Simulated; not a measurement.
# CH5ClFInSi: results and run times by method

CH5ClFInSi (SMILES C[SiH](F)[InH][Cl]) has 10 atoms, and is taken here as neutral and with spin multiplicity 1. A run at the CCSD(T)/def2-SVP level (115 basis functions) took 20 s, on 2 threads of an Intel Xeon Platinum 8259CL (Cascade Lake). Every run below took under a minute.

Neighbour distances include: In–Cl 2.39 Å, In–Si 2.57 Å, Si–F 1.64 Å, Si–C 1.86 Å. Single points, computed with an electronic-structure code. Settings: core potential. Each one ran with 2 threads of an Intel Xeon Platinum 8259CL (Cascade Lake).

| Method | Basis | Energy (hartree) | Correlation energy (hartree) | HOMO–LUMO gap (eV) | Dipole (D) | Wall time | Notes |
| --- | --- | --- | --- | --- | --- | --- | --- |
| PBE0 | def2-SVPD (166 functions) | −1080.15359 | – | 5.34 | 1.86 | 11 s | also forces |
| MP2 | def2-TZVPP (266 functions) | −1079.09436 | −1.01955 | – | – | 12 s | 16 frozen orbitals |
| CCSD(T) | def2-SVP (115 functions) | −1078.33847 | −0.70885 | – | – | 20 s | 16 frozen orbitals |

No ratio to PBE0/def2-SVPD is drawn for MP2/def2-TZVPP or CCSD(T)/def2-SVP, since the runs differ in settings.

Another geometry was used too. Neighbour distances include: In–Cl 2.32 Å, In–Si 2.61 Å, Si–F 1.62 Å, Si–C 1.90 Å. Single point, computed with an electronic-structure code. Settings: def2-SVP (115 functions); no search from other starts; core potential. r²SCAN-D4 took 2.9 s on 2 threads of an Intel Xeon Platinum 8259CL (Cascade Lake). Result: energy −1080.49418 hartree, HOMO–LUMO gap 3.92 eV.

The CCSD(T)/def2-SVP run was launched with `dft run input.yaml --threads 2 --pin off --max-ram 4350MiB --events-out events.jsonl --progress --plain --runs-dir runs`.

Each time is the wall time of a single run on a shared host, where other jobs can slow it. The times of the program are those of a development build of December 2026. Unless noted, its times include a search for a lower state from other starts. Results belong to these settings; their convergence is not shown here.
